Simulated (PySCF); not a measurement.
# The cost of calculations on C2H6GeO2

C2H6GeO2 (SMILES CO[C](=O)[GeH3]) has 11 atoms, and is taken here as neutral and with spin multiplicity 1. A TDDFT calculation at the PBE0/def2-SVPD level (172 basis functions) needed 21 s in PySCF, on 1 thread of an Intel Xeon Platinum 8488C (Sapphire Rapids). Every run below took under a minute.

Neighbour distances: Ge–C 1.99 Å, C–O 1.20 to 1.42 Å, Ge–H 1.53 to 1.54 Å, C–H 1.10 Å. TDDFT calculation with polarisability, computed with PySCF 2.14.0 (with in-house routines). Settings: def2-SVPD (172 functions); density fitting; continuum solvent, dimethylsulfoxide. CAM-B3LYP (6 singlets) took 22 s on 1 thread of an Arm Neoverse V1. Result: lowest singlet excitation 5.36 eV, HOMO–LUMO gap 9.96 eV.

Another geometry was used too. Neighbour distances: Ge–C 1.98 Å, C–O 1.20 to 1.43 Å, Ge–H 1.49 Å, C–H 1.09 Å. TDDFT calculation with polarisability and fields on a grid, computed with PySCF 2.14.0 (with in-house routines). Settings: def2-SVPD (172 functions); density fitting. PBE0 (6 singlets and 2 triplets) took 21 s on 1 thread of an Intel Xeon Platinum 8488C (Sapphire Rapids). Result: lowest singlet excitation 5.28 eV, HOMO–LUMO gap 7.33 eV.

Each time is the wall time of a single run on a host shared with other jobs, which makes it rough. The results hold for the settings shown, and need not be converged.
